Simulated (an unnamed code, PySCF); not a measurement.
What PBE and CCSD(T) cost for CaO

CaO (SMILES [O]=[Ca]) has 2 atoms, and is taken here as neutral and with spin multiplicity 3, which need not be its ground state.

Neighbour distances: Ca–O 1.85 Å. Single points, run with the unnamed code. Settings: STO-3G (18 functions); unrestricted. Each run used 1 thread of an Arm Neoverse V1.

Method    Energy (hartree)  Correlation energy (hartree)  Wall time  Notes
PBE       −744.40150        –                             5.7 s
SVWN5     −742.26853        –                             11 s
r²SCAN    −744.67413        –                             14 s
HF        −743.67553        –                             0.56 s
B3LYP     −744.71437        –                             3.6 s
HSE06     −744.47158        –                             6.0 s
ωB97M-V   −744.77199        –                             74 s
B2PLYP    −744.43894        –                             15 s       6 frozen orbitals
MP2       −743.69575        −0.02023                      0.93 s     6 frozen orbitals
RPA@PBE   −743.76960        −0.12336                      12 s       6 frozen orbitals
CCSD(T)   −743.72048        −0.04495                      1.3 s      6 frozen orbitals
CCSDT     −743.72218        −0.04665                      3.3 s      6 frozen orbitals
CCSDT(Q)  −743.72223        −0.04670                      5.1 s      6 frozen orbitals
CCSDTQ    −743.72214        −0.04662                      82 s       6 frozen orbitals

No ratio to PBE is drawn for the higher levels, because of different settings or searches for a lower state. CCSDTQ lies 1.66 millihartree below CCSD(T). The T1 diagnostic reaches 0.076, so coupled cluster is less dependable here than usual.

The geometry is the same as above. Single points, computed with PySCF 2.14.0. Settings: def2-TZVPP (67 functions); unrestricted. Each run used 1 thread of an Arm Neoverse V1.

Method   Energy (hartree)  Correlation energy (hartree)  Dipole (D)  Notes
PBE      −752.46366        –                             1.88
r²SCAN   −752.69257        –                             1.94
B3LYP    −752.78356        –                             2.19
B2PLYP   −752.56500        –                             –           6 frozen orbitals
CCSD(T)  −752.03502        −0.42082                      –           6 frozen orbitals

The CCSD(T)/def2-TZVPP run was launched with:
    OMP_NUM_THREADS=1 python run.py

Each time is the wall time of a single run on a shared host, where other jobs can slow it. The unnamed code was a development build of December 2026, and later builds may differ in speed. Unless noted, its times include a search for a lower state from other starts. The results hold for the settings shown, and need not be converged.
